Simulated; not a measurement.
The cost of calculations on C10H8Br2N2Ni

C10H8Br2N2Ni has 23 atoms, and is taken here with a charge of +1 and with spin multiplicity 2. A run at the PBE0-D4/def2-TZVP level (561 basis functions) finished in 2.1 min, on 8 threads of an Intel Xeon 6975P-C (Granite Rapids).

Neighbour distances include: Ni–Br 2.30 Å, Ni–N 1.92 Å, C–N 1.35 to 1.36 Å, C–C 1.39 to 1.46 Å. Single points, computed with an electronic-structure code. Settings: def2-TZVP (561 functions); unrestricted; no search from other starts; density fitting. Each one ran with 8 threads of an Intel Xeon 6975P-C (Granite Rapids).

Method     Energy (hartree)  Wall time  Notes
PBE-D4     −7150.52719       42 s       started from an earlier run
r²SCAN-D4  −7151.79775       95 s       started from an earlier run
PBE0-D4    −7150.68707       2.1 min

No ratio to PBE-D4 is drawn for r²SCAN-D4 or PBE0-D4, because of different settings or a start from an earlier run. ⟨S²⟩ of the unrestricted determinant reaches 1.12, against 0.75 for a pure spin state.

The PBE0-D4 run was launched with:
    dft run in.yaml --threads 8 --pin off --events-out ev --progress --plain --max-ram 19148MiB

Each time is the wall time of a single run on a host shared with other jobs, which makes it rough. The times of the program are those of a development build of December 2026. Results belong to these settings; their convergence is not shown here.
